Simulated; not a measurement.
How long does BHLYP take for C3H2S?

C3H2S (SMILES C#CC=S) has 6 atoms, and is taken here as neutral and with spin multiplicity 3, which need not be its ground state. A run at the BHLYP-D4/def2-TZVPP level (163 basis functions) needed 4.4 s, on 2 threads of an Arm Neoverse V2. Every run below took under ten seconds.

Neighbour distances: C–S 1.69 Å, C–C 1.22 to 1.36 Å, C–H 1.05 to 1.08 Å. Single points, run with an electronic-structure code. Settings: unrestricted. Hardware for each run: 2 threads of an Arm Neoverse V1.

Method     Basis                    Energy (hartree)  Wall time  Notes
r²SCAN-D4  def2-SVP (70 functions)  −513.25038        1.7 s      no search from other starts
HF         STO-3G (26 functions)    −506.40840        0.31 s

No cost ratio is given, since the runs differ in settings. ⟨S²⟩ of the unrestricted determinant reaches 2.34, against 2.00 for a pure spin state.

Another geometry was used too. Neighbour distances: C–S 1.62 Å, C–C 1.20 to 1.41 Å, C–H 1.07 to 1.09 Å. Single point with forces, run with an electronic-structure code. Settings: def2-TZVPP (163 functions); unrestricted. BHLYP-D4 took 4.4 s on 2 threads of an Arm Neoverse V2. Result: energy −513.54317 hartree, dipole 0.44 D.

The BHLYP-D4/def2-TZVPP run was launched with:
    dft run in.yaml --threads 2 --pin off --events-out ev --progress --plain --max-ram 4352MiB

Each time is the wall time of a single run on a host shared with other jobs, which makes it rough. The times of the program are those of a development build of December 2026. Unless noted, its times include a search for a lower state from other starts. Results belong to these settings; their convergence is not shown here.
